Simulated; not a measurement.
# How long does r²SCAN take for C2H7InO3?

C2H7InO3 (SMILES C[O][In]([OH])[CH2]O) has 13 atoms, and is taken here as neutral and with spin multiplicity 1. A run at the r²SCAN-D4/def2-SVP level (131 basis functions) needed 5.1 s, on 2 threads of an Intel Xeon at 2.5 GHz (Skylake/Cascade Lake). Every run below took under ten seconds.

Neighbour distances include: In–O 1.99 to 2.02 Å, In–C 2.32 Å, C–O 1.38 to 1.40 Å, O–H 0.96 to 0.97 Å. Single points, run with an electronic-structure code. Each run used 2 threads of an Intel Xeon at 2.5 GHz (Skylake/Cascade Lake).

| Method | Basis | Energy (hartree) | Wall time | Notes |
| --- | --- | --- | --- | --- |
| r²SCAN-D4 | def2-SVP (131 functions) | −495.87794 | 5.1 s | no search from other starts; core potential |
| HF | STO-3G (59 functions) | −5983.26636 | 2.1 s |  |

No cost ratio is given, since the runs differ in settings.

The r²SCAN-D4/def2-SVP run was launched with `dft run input.yaml --threads 2 --pin off --max-ram 4350MiB --events-out events.jsonl --progress --plain --runs-dir runs`.

Each time is the wall time of a single run on a shared host, where other jobs can slow it. The times of the program are those of a development build of December 2026. Unless noted, its times include a search for a lower state from other starts. Results belong to these settings; their convergence is not shown here.
